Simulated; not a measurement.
# How long does CCSD(T) take for C3H10AlNS?

C3H10AlNS (SMILES C=[N][AlH2-][S+](C)C) has 16 atoms, and is taken here as neutral and with spin multiplicity 1. A run at the CCSD(T)/def2-SVP level (142 basis functions) finished in 21 s, on 4 threads of an Arm Neoverse V1. Every run below took under a minute.

Neighbour distances include: Al–S 2.53 Å, C–S 1.82 Å, Al–N 1.84 Å, C–N 1.26 Å. Single points, run with an electronic-structure code. Hardware for each run: 4 threads of an Arm Neoverse V1.

| Method | Basis | Energy (hartree) | Correlation energy (hartree) | Wall time | Notes |
| --- | --- | --- | --- | --- | --- |
| MP2 | def2-TZVPP (348 functions) | −814.40435 | −0.99277 | 9.6 s | 14 frozen orbitals |
| CCSD(T) | def2-SVP (142 functions) | −813.89236 | −0.90189 | 21 s | 14 frozen orbitals |

No ratio is drawn from the two times, since the runs differ in settings.

Another geometry was used too. Neighbour distances include: Al–S 2.48 Å, C–S 1.81 Å, Al–N 1.79 Å, C–N 1.25 Å. Single point, run with an electronic-structure code. Settings: def2-SVP (142 functions); no search from other starts. r²SCAN-D4 took 2.0 s on 4 threads of an Arm Neoverse V1. Result: energy −815.19960 hartree.

The CCSD(T)/def2-SVP run was launched with `dft run input.yaml --threads 4 --pin off --max-ram 7830MiB --events-out events.jsonl --progress --plain --runs-dir runs`.

Times are wall-clock times, each measured once on a host shared with other jobs, which makes it rough. The times of the program are those of a development build of December 2026. Unless noted, its times include a search for a lower state from other starts. The results hold for the settings shown, and need not be converged.
